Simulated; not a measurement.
C8H14CuNO at 3 levels of theory: results, times and hardware

C8H14CuNO has 25 atoms, and is taken here as neutral and with spin multiplicity 3, which need not be its ground state. A run at the PBE0-D4/def2-TZVP level (439 basis functions) took 38 s, on 4 threads of an Arm Neoverse V2. Every run below took under a minute.

Neighbour distances include: Cu–O 1.95 Å, Cu–N 1.92 Å, Cu–C 2.00 to 2.01 Å, C–O 1.28 Å. Single points, computed with an electronic-structure code. Settings: def2-TZVP (439 functions); unrestricted; no search from other starts. Each one ran with 4 threads of an Arm Neoverse V2.

Method     Energy (hartree)  Wall time  Notes
PBE-D4     −2083.10918       18 s       started from an earlier run
r²SCAN-D4  −2083.63959       36 s       started from an earlier run
PBE0-D4    −2083.12845       38 s

No ratio to PBE-D4 is drawn for r²SCAN-D4 or PBE0-D4, because of different settings or a start from an earlier run.

The PBE0-D4 run was launched with:
    dft run in.yaml --threads 4 --pin off --events-out ev --progress --plain --max-ram 6963MiB

Each time is the wall time of a single run on a shared host, where other jobs can slow it. The times of the program are those of a development build of December 2026. Results belong to these settings; their convergence is not shown here.
